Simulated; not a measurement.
Pt5Se10 at 5 levels of theory: results, times and hardware

The system is a sheet of composition Pt5Se10. A run at the HSE06 level (15 atoms, 8×8×1 k mesh) took 74 min, on 8 threads of an Arm Neoverse N1.

Cell: 15 atoms, edges of 3.727, 3.727 and 69.520 Å, angles of 90°, 90° and 120°. Single points with analysis of states, computed with an electronic-structure code. Settings: no spin polarisation. Hardware for each run: 8 threads of an Arm Neoverse N1.

Method  Basis        k mesh   Gap (eV)  Wall time
PBE     PAW, 420 eV  12×12×1  none      78 s
r²SCAN  PAW, 500 eV  12×12×1  none      2.1 min
HSE06   PAW, 420 eV  8×8×1    none      74 min

No ratio to PBE is drawn for r²SCAN or HSE06, since the runs differ in settings.

Another structure of this composition, at the start: 15 atoms, edges of 3.727, 3.727 and 40.860 Å, angles of 90°, 90° and 120°. Relaxations of the atoms and part of the cell, run with an electronic-structure code. Further output: fields on a grid. Settings: a 12×12×1 k mesh; no spin polarisation.

Method        Basis        Gap (eV)  Wall time  Hardware
PBE-D3(BJ)    PAW, 420 eV  none      3.4 min    8 threads, AMD EPYC 7R43 (Zen 3)
r²SCAN+rVV10  PAW, 500 eV  0.23      6.3 min    8 threads, Intel Xeon Platinum 8488C (Sapphire Rapids)

No ratio is drawn from the two times, since the runs differ in hardware and settings.

The HSE06 run was launched with:
    dft run input.yaml --threads 8 --pin off --max-ram 28672MiB --backend cpu --events-out ev --progress --plain --runs-dir out

Times are wall-clock times, each measured once on a shared host, where other jobs can slow it. The times of the program are those of a development build of December 2026. Gaps are read on the k mesh, which can miss the band edges. The results hold for the settings shown, and need not be converged.
